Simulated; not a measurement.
How long does RPA@PBE take for Ag2Sn?

Ag2Sn has 3 atoms, and is taken here as neutral and with spin multiplicity 3, which need not be its ground state. A run at the RPA@PBE/def2-TZVP level (130 basis functions) took 4.9 s, on 4 threads of an Arm Neoverse V2, building on an earlier run. Every run below took under a minute.

Neighbour distances: Ag–Sn 2.79 Å, Ag–Ag 2.72 Å. Single points, computed with an electronic-structure code. Settings: unrestricted; no search from other starts. Each one ran with 4 threads of an Arm Neoverse V2.

Method     Basis                      Energy (hartree)  Correlation energy (hartree)  Wall time  Notes
PBE-D4     def2-TZVP (130 functions)  −508.35589        –                             2.0 s      core potential; started from an earlier run
r²SCAN-D4  def2-TZVP (130 functions)  −508.50171        –                             5.5 s      core potential; started from an earlier run
HF         STO-3G (81 functions)      −16256.44201      –                             21 s
B3LYP-D4   def2-TZVP (130 functions)  −508.50711        –                             3.2 s      core potential; started from an earlier run
HSE06-D4   def2-TZVP (130 functions)  −508.31456        –                             3.0 s      core potential; started from an earlier run
PBE0-D4    def2-TZVP (130 functions)  −508.31677        –                             3.0 s      core potential; started from an earlier run
B2PLYP     def2-TZVP (130 functions)  −507.81660        –                             4.7 s      4 frozen orbitals; core potential; started from an earlier run
RPA@PBE    def2-TZVP (130 functions)  −507.20641        −1.65419                      4.9 s      4 frozen orbitals; core potential; started from an earlier run

No ratio to PBE-D4/def2-TZVP is drawn for the higher levels, because of a start from an earlier run. ⟨S²⟩ of the unrestricted determinant reaches 3.75, against 2.00 for a pure spin state.

The RPA@PBE/def2-TZVP run was launched with:
    dft run in.yaml --threads 4 --pin off --events-out ev --progress --plain --max-ram 3916MiB

Each time is the wall time of a single run on a shared host, where other jobs can slow it. The times of the program are those of a development build of December 2026. The results hold for the settings shown, and need not be converged.
